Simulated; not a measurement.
# How long does HSE06 take for Mg32NS31?

The system is a supercell of composition Mg32NS31. A relaxation of the atoms at the HSE06 level (64 atoms, 1×1×1 shifted k mesh) finished in 3.1 min, on one NVIDIA GB300 GPU and 8 threads of an Arm Neoverse V2. Every run below took under five minutes.

Starting cell: 64 atoms, edges of 10.364 Å, angles of 90°, 17.39 Å³ per atom. Relaxation of the atoms, run with an electronic-structure code. Further output: populations and analysis of states. Settings: plane waves to 420 eV with PAW; a 1×1×1 shifted k mesh; spin-polarised; symmetry off. HSE06 took 3.1 min on one NVIDIA GB300 GPU and 8 threads of an Arm Neoverse V2. Result: gap 0.34 eV, net moment 1.00 μB.

At one k point in this cell, the results of HSE06 may be off.

Starting cell: 64 atoms, edges of 10.364 Å, angles of 90°, 17.39 Å³ per atom. Its atoms' positions may differ from those above. Relaxation of the atoms, computed with an electronic-structure code. Further output: populations. Settings: plane waves to 420 eV with PAW; a 1×1×1 shifted k mesh; spin-polarised; symmetry off. PBEsol took 14 s on one NVIDIA GB300 GPU and 8 threads of an Arm Neoverse V2. Result: no gap, net moment 0.99 μB.

The HSE06 run was launched with `dft run in.yaml --threads 8 --pin off --max-ram 118750MiB --runs-dir r --events-out ev --progress --plain --backend cuda --devices 0,`.

Times are wall-clock times, each measured once on a shared host, where other jobs can slow it. Other jobs may have used the GPU too. The times of the program are those of a development build of December 2026. With spin, its times can include a search for a lower state. Gaps lie between the cell's highest filled and lowest empty level on the k mesh. The 1×1×1 mesh is coarse, and a denser one would cost more. The results hold for the settings shown, and need not be converged.
